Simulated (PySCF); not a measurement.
# What KT2 and PBE0 cost for CH4BF4P

CH4BF4P (SMILES F[BH-]([PH3+])C(F)(F)F) has 11 atoms, and is taken here as neutral and with spin multiplicity 1. A TDDFT calculation at the PBE0/def2-SVPD level (188 basis functions) took 24 s in PySCF, on 1 thread of an Arm Neoverse V1. Every run below took under a minute.

Neighbour distances include: B–P 1.99 Å, C–F 1.34 to 1.37 Å, B–F 1.38 Å, B–C 1.65 Å. TDDFT calculations with polarisability, run with PySCF 2.14.0 (with in-house routines). Settings: def2-SVPD (188 functions); density fitting. Each one ran with 1 thread of an Arm Neoverse V1.
- KT2 (3 singlets and 2 triplets; Tamm–Dancoff): 26 s; lowest singlet excitation 6.16 eV, HOMO–LUMO gap 6.11 eV
- PBE0 (6 singlets and 5 triplets; Tamm–Dancoff): 24 s; lowest singlet excitation 7.25 eV, HOMO–LUMO gap 8.57 eV

No cost ratio is given, since the runs differ in settings.

Times are wall-clock times, each measured once on a shared host, where other jobs can slow it. The results hold for the settings shown, and need not be converged.
